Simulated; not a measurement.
# CsBr3: results and run times by method

The system is a crystal of composition CsBr3. A run at the HSE06 level (16 atoms, 2×2×2 k mesh) needed 93 s, on one NVIDIA H100 GPU and 2 threads of an AMD EPYC 7R13 (Zen 3). Every run below took under five minutes.

Cell: 16 atoms, space group Pnma, edges of 10.075, 6.632 and 9.672 Å, angles of 90°, 40.39 Å³ per atom. Single points with forces, stress and bands on a path, run with an electronic-structure code. Settings: no spin polarisation. Hardware for each run: one NVIDIA H100 GPU and 2 threads of an AMD EPYC 7R13 (Zen 3).

| Method | Basis | k mesh | Gap (eV) | Pressure (GPa) | Largest force (eV/Å) | Wall time |
| --- | --- | --- | --- | --- | --- | --- |
| PBE | PAW, 420 eV | 4×4×4 | 2.23 | 0.7 | 0.074 | 10 s |
| r²SCAN | PAW, 500 eV | 4×4×4 | 2.49 | 0.0 | 0.002 | 11 s |
| HSE06 | PAW, 420 eV | 2×2×2 | 3.32 | 0.1 | 0.333 | 93 s |
| PBE0 | PAW, 420 eV | 2×2×2 | 4.05 | 0.0 | 0.353 | 77 s |

No ratio to PBE is drawn for r²SCAN, HSE06 or PBE0, since the runs differ in settings.

Starting cell: 16 atoms, space group Pnma, edges of 10.346, 6.918 and 9.792 Å, angles of 90°, 43.81 Å³ per atom. Relaxation of cell and atoms, computed with an electronic-structure code. Settings: plane waves to 500 eV with PAW; a 2×4×2 k mesh; no spin polarisation. r²SCAN took 17 s on one NVIDIA H100 GPU and 2 threads of an AMD EPYC 7R13 (Zen 3). Result: relaxed volume 40.39 Å³/atom, gap 2.49 eV.

Each time is the wall time of a single run on a host shared with other jobs, which makes it rough. Other jobs may have used the GPU too. The program was a development build of December 2026, and later builds may differ in speed. Gaps are read on the k mesh, which can miss the band edges. The results hold for the settings shown, and need not be converged.
